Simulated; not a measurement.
# Timings for Os2O6: PBE, CCSD(T) and more

Os2O6 has 8 atoms, and is taken here as neutral and with spin multiplicity 1. A run at the CCSD(T)/def2-SVP level (148 basis functions) took 2.2 min, on 4 threads of an Arm Neoverse V2, building on an earlier run.

Neighbour distances: Os–Os 2.58 Å, Os–O 1.66 to 1.92 Å, O–O 1.42 Å. Single points, run with an electronic-structure code. Settings: no search from other starts; core potential; started from an earlier run. Hardware for each run: 4 threads of an Arm Neoverse V2.

| Method | Basis | Energy (hartree) | Correlation energy (hartree) | HOMO–LUMO gap (eV) | Dipole (D) | Wall time | Notes |
| --- | --- | --- | --- | --- | --- | --- | --- |
| PBE-D4 | def2-TZVP (266 functions) | −632.66379 | – | 1.50 | 0.58 | 4.1 s | also forces |
| revPBE-D4 | def2-TZVP (266 functions) | −633.05057 | – | 1.52 | – | 3.4 s |  |
| r²SCAN-D4 | def2-TZVP (266 functions) | −632.85254 | – | 1.78 | – | 7.5 s |  |
| B3LYP-D4 | def2-TZVP (266 functions) | −632.98590 | – | 3.26 | – | 6.5 s |  |
| PBE0-D4 | def2-TZVP (266 functions) | −632.42470 | – | 3.68 | – | 8.0 s |  |
| r²SCANh-D4 | def2-TZVP (266 functions) | −632.73089 | – | 2.60 | – | 10 s |  |
| MP2 | def2-TZVP (266 functions) | −631.42513 | −2.57799 | – | – | 9.5 s | 6 frozen orbitals |
| CCSD(T) | def2-SVP (148 functions) | −630.28688 | −2.09022 | – | – | 2.2 min | 6 frozen orbitals |

No ratio to PBE-D4/def2-TZVP is drawn for the higher levels, since the runs differ in settings.

The CCSD(T)/def2-SVP run was launched with `dft run in.yaml --threads 4 --pin off --events-out ev --progress --plain --max-ram 4787MiB`.

Times are wall-clock times, each measured once on a host shared with other jobs, which makes it rough. The times of the program are those of a development build of December 2026. Results belong to these settings; their convergence is not shown here.
